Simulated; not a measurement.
# Cu3Al2 at 6 levels of theory: results, times and hardware

Cu3Al2 has 5 atoms, and is taken here with a charge of +1 and with spin multiplicity 1. A run at the CCSD(T)/def2-TZVP level (209 basis functions) needed 1.9 min, on 4 threads of an Arm Neoverse V1, building on an earlier run. Every run below took under five minutes.

Neighbour distances: Cu–Cu 2.31 to 2.55 Å, Cu–Al 2.30 to 2.50 Å. Single points, computed with an electronic-structure code. Settings: def2-TZVP (209 functions); no search from other starts; started from an earlier run. Hardware for each run: 4 threads of an Arm Neoverse V1.

| Method | Energy (hartree) | Correlation energy (hartree) | HOMO–LUMO gap (eV) | Wall time | Notes |
| --- | --- | --- | --- | --- | --- |
| PBE-D4 | −5405.28695 | – | 1.06 | 4.1 s | also forces |
| r²SCAN-D4 | −5406.15845 | – | 1.20 | 8.5 s |  |
| HSE06-D4 | −5405.26387 | – | 1.60 | 8.0 s |  |
| LC-ωPBE | −5405.37690 | – | 5.79 | 6.0 s |  |
| PBE0-D4 | −5405.28272 | – | 2.30 | 8.5 s |  |
| CCSD(T) | −5401.74358 | −1.36067 | – | 1.9 min | 37 frozen orbitals |

No ratio to PBE-D4 is drawn for the higher levels, since the runs differ in settings.

The CCSD(T) run was launched with `dft run in.yaml --threads 4 --pin off --events-out ev --progress --plain --max-ram 4787MiB`.

Each time is the wall time of a single run on a shared host, where other jobs can slow it. The times of the program are those of a development build of December 2026. Results belong to these settings; their convergence is not shown here.
